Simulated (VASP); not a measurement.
# What PBE and r²SCAN cost for Rb3YP2

The system is a crystal of composition Rb3YP2. A run at the r²SCAN level (6 atoms, 12×12×2 k mesh) took 26 min in VASP, with 1 MPI rank on an AMD EPYC (Zen 5).

Cell: 6 atoms, space group P3m1, edges of 4.365, 4.365 and 16.640 Å, angles of 90°, 90° and 120°, 45.76 Å³ per atom. Single points with forces and stress, run with VASP 6.6.1. Settings: a 12×12×2 k mesh; no spin polarisation.
- PBE (plane waves to 500 eV with PAW (P, Rb_sv, Y_sv)): 5.1 min with 1 MPI rank on an Intel Xeon; no gap, pressure 0.0 GPa, largest force 0.009 eV/Å
- r²SCAN (plane waves to 550 eV with PAW (P, Rb_sv, Y_sv)): 26 min with 1 MPI rank on an AMD EPYC (Zen 5); no gap, pressure 0.0 GPa, largest force 0.045 eV/Å

No cost ratio is given, since the runs differ in hardware and settings. The time of r²SCAN includes a first step with PBE, which took 5.7 min.

Each step of the r²SCAN run was launched with `mpirun -np 1 vasp_std > vasp.out`.

Each time is the wall time of a single run on a shared host, where other jobs can slow it. Results belong to these settings; their convergence is not shown here.
